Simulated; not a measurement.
# CHIN at 6 levels of theory: results, times and hardware

CHIN (SMILES C#N.[I]) has 4 atoms, and is taken here as neutral and with spin multiplicity 2. A run at the CCSD(T)/def2-TZVPP level finished in 80 s, on 2 threads of an Intel Xeon at 2.5 GHz (Skylake/Cascade Lake). Every run below took under ten minutes.

Neighbour distances at the start: C–N 1.15 Å, C–H 1.07 Å. No bond of normal length joins CHN and I, which come within 3.06 Å. Geometry optimisations, computed with an electronic-structure code. Settings: def2-TZVPP; unrestricted; core potential.

| Method | Energy (hartree) | Correlation energy (hartree) | Dipole (D) | Wall time | Hardware | Notes |
| --- | --- | --- | --- | --- | --- | --- |
| PBE-D4 | −391.01645 | – | 3.55 | 3.1 min | 2 threads, Intel Xeon at 2.5 GHz (Skylake/Cascade Lake) |  |
| r²SCAN-D4 | −391.20160 | – | 3.54 | 8.2 min | 2 threads, Intel Xeon at 2.5 GHz (Skylake/Cascade Lake) |  |
| B3LYP-D4 | −391.24637 | – | 3.57 | 3.9 min | 2 threads, Intel Xeon at 2.5 GHz (Skylake/Cascade Lake) |  |
| B2PLYP | −390.90956 | – | – | 4.7 min | 2 threads, Intel Xeon at 2.5 GHz (Skylake/Cascade Lake) | 6 frozen orbitals |
| MP2 | −390.38392 | −0.81563 | – | 59 s | 2 threads, AMD EPYC 9R14 (Zen 4) | 6 frozen orbitals |

No ratio to PBE-D4 is drawn for the higher levels, because of different hardware or settings or possibly different numbers of steps.

The geometry is the same as at the start above. Single points, run with an electronic-structure code. Settings: def2-TZVPP; unrestricted; core potential. Each run used 2 threads of an Intel Xeon at 2.5 GHz (Skylake/Cascade Lake).

| Method | Energy (hartree) | Correlation energy (hartree) | Wall time | Notes |
| --- | --- | --- | --- | --- |
| PBE-D4 | −391.01605 | – | 40 s |  |
| CCSD(T) | −390.39113 | −0.81971 | 80 s | 6 frozen orbitals |

No ratio is drawn from the two times, since the runs differ in settings.

The CCSD(T) run was launched with `dft run input.yaml --threads 2 --pin off --max-ram 5120MiB --backend cpu --events-out ev --progress --plain --runs-dir out`.

Times are wall-clock times, each measured once on a shared host, where other jobs can slow it. The times of the program are those of a development build of December 2026. Unless noted, its times include a search for a lower state from other starts. The results hold for the settings shown, and need not be converged.
